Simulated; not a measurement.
# What PBE and CCSD(T) cost for CH5NOZn

CH5NOZn has 9 atoms, and is taken here as neutral and with spin multiplicity 1. A run at the CCSD(T)/def2-TZVPP level (227 basis functions) took 94 s, on 4 threads of an Arm Neoverse V2. Every run below took under five minutes.

Neighbour distances include: C–O 1.42 Å, C–N 1.43 Å, O–H 0.96 Å, N–H 1.01 Å. No bond of normal length joins CH5NO and Zn, which come within 3.25 Å. Single points, run with an electronic-structure code. Each one ran with 4 threads of an Arm Neoverse V2.

| Method | Basis | Energy (hartree) | Correlation energy (hartree) | HOMO–LUMO gap (eV) | Dipole (D) | Wall time | Notes |
| --- | --- | --- | --- | --- | --- | --- | --- |
| PBE-D4 | def2-TZVPP (227 functions) | −1950.08495 | – | 4.36 | 2.23 | 1.8 s | also forces |
| r²SCAN-D4 | def2-TZVPP (227 functions) | −1950.43176 | – | 4.87 | 2.30 | 3.1 s | also forces |
| B3LYP-D4 | def2-TZVPP (227 functions) | −1950.61716 | – | 5.53 | 2.36 | 3.4 s | also forces |
| PBE0-D4 | def2-TZVPP (227 functions) | −1950.10698 | – | 5.77 | – | 2.2 s |  |
| ωB97X-V | def2-TZVPP (227 functions) | −1950.31447 | – | 9.49 | – | 5.5 s |  |
| B2PLYP | def2-TZVPP (227 functions) | −1950.13623 | – | – | – | 4.0 s | 12 frozen orbitals |
| MP2 | def2-QZVPP (421 functions) | −1949.21291 | −1.21221 | – | – | 16 s | 12 frozen orbitals |
| CCSD(T) | def2-TZVPP (227 functions) | −1949.10043 | −1.14821 | – | – | 94 s | 12 frozen orbitals |

At the same numerical settings on the same kind of machine, r²SCAN-D4/def2-TZVPP took about 1.8 times as long as PBE-D4/def2-TZVPP, and B3LYP-D4/def2-TZVPP about 1.9 times. No ratio to PBE-D4/def2-TZVPP is drawn for the other higher levels, since the runs differ in settings.

The CCSD(T)/def2-TZVPP run was launched with `dft run in.yaml --threads 4 --pin off --events-out ev --progress --plain --max-ram 10444MiB`.

Times are wall-clock times, each measured once on a shared host, where other jobs can slow it. The program was a development build of December 2026, and later builds may differ in speed. Unless noted, its times include a search for a lower state from other starts. Results belong to these settings; their convergence is not shown here.
